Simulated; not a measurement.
LiNH: results and run times by method

LiNH has 3 atoms, and is taken here with a charge of +1 and with spin multiplicity 1. A run at the CCSD(T)/def2-QZVPP level (122 basis functions) took 4.3 s, on 1 thread of an Arm Neoverse V1.

Neighbour distances: Li–N 1.69 Å, N–H 1.01 Å. Single points, computed with an electronic-structure code. Settings: def2-QZVPP (122 functions). Each run used 1 thread of an Arm Neoverse V1.

Method   Energy (hartree)  Correlation energy (hartree)  Wall time  Notes
BLYP     −62.52433         –                             8.0 s      unrestricted
PBE      −62.44260         –                             7.0 s      unrestricted
B97M-V   −62.55133         –                             20 s       unrestricted
r²SCAN   −62.51000         –                             14 s       unrestricted
HF       −62.22327         –                             1.1 s      unrestricted
B3LYP    −62.54768         –                             4.9 s      unrestricted
PBE0     −62.45592         –                             4.7 s      unrestricted
ωB97M-V  −62.50347         –                             12 s       unrestricted
B2PLYP   −62.48627         –                             6.5 s      2 frozen orbitals; unrestricted
CCSD(T)  −62.34976         −0.20201                      4.3 s      2 frozen orbitals

No ratio to PBE is drawn for the higher levels, because of different settings or searches for a lower state. ⟨S²⟩ of the unrestricted determinant reaches 1.01, against 0.00 for a pure spin state.

The CCSD(T) run was launched with:
    dft run in.yaml --threads 1 --pin off --events-out ev --progress --plain --max-ram 2393MiB

Each time is the wall time of a single run on a host shared with other jobs, which makes it rough. The program was a development build of December 2026, and later builds may differ in speed. Unless noted, its times include a search for a lower state from other starts. The results hold for the settings shown, and need not be converged.
